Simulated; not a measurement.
# How long does r²SCAN take for AlSi3H2?

AlSi3H2 has 6 atoms, and is taken here as neutral and with spin multiplicity 2. A run at the r²SCAN-D4/def2-SVP level (82 basis functions) took 4.2 s, on 1 thread of an Intel Xeon 6975P-C (Granite Rapids).

Neighbour distances: Si–Si 2.20 to 2.26 Å, Al–Si 2.40 to 2.61 Å, Al–H 1.60 to 1.62 Å. Single points, run with an electronic-structure code. Settings: unrestricted. Each one ran with 1 thread of an Intel Xeon 6975P-C (Granite Rapids).
- r²SCAN-D4 (def2-SVP, 82 functions; no search from other starts): 4.2 s; energy −1111.50809 hartree
- HF (STO-3G, 38 functions): 2.2 s; energy −1096.73587 hartree

No ratio is drawn from the two times, since the runs differ in settings. ⟨S²⟩ of the unrestricted determinant reaches 1.85, against 0.75 for a pure spin state.

The r²SCAN-D4/def2-SVP run was launched with `dft run input.yaml --threads 1 --pin off --max-ram 2610MiB --events-out events.jsonl --progress --plain --runs-dir runs`.

Each time is the wall time of a single run on a host shared with other jobs, which makes it rough. The times of the program are those of a development build of December 2026. Unless noted, its times include a search for a lower state from other starts. Results belong to these settings; their convergence is not shown here.
